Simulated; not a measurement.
BSiNH3O2Cl at 2 levels of theory: results, times and hardware

BSiNH3O2Cl (SMILES N[Si]1(O)OB1Cl) has 9 atoms, and is taken here as neutral and with spin multiplicity 3, which need not be its ground state. A run at the RPA@HF/STO-3G level (41 basis functions) needed 1.1 s, on 4 threads of an Arm Neoverse V1. Every run below took under a minute.

Neighbour distances include: Si–O 1.57 to 1.72 Å, B–Cl 1.91 Å, Si–N 1.74 Å, B–Si 1.91 Å. The geometry need not be a minimum. Single point, run with an electronic-structure code. Settings: STO-3G (41 functions); restricted open-shell. RPA@HF (14 frozen orbitals) took 1.1 s on 4 threads of an Arm Neoverse V1. Result: energy −967.80383 hartree, correlation energy −0.24060 hartree.

Another geometry was used too. Neighbour distances include: Si–O 1.60 to 1.68 Å, B–Cl 1.86 Å, Si–N 1.72 Å, B–Si 1.83 Å. The geometry need not be a minimum. Single point with forces, run with an electronic-structure code. Settings: def2-TZVPP (250 functions); unrestricted; density fitting. HF took 13 s on 4 threads of an Arm Neoverse V1. Result: energy −979.18674 hartree, dipole 6.71 D.

The RPA@HF/STO-3G run was launched with:
    dft run in.yaml --threads 4 --pin off --events-out ev --progress --plain --max-ram 10444MiB

Times are wall-clock times, each measured once on a shared host, where other jobs can slow it. The times of the program are those of a development build of December 2026. Unless noted, its times include a search for a lower state from other starts. The results hold for the settings shown, and need not be converged.
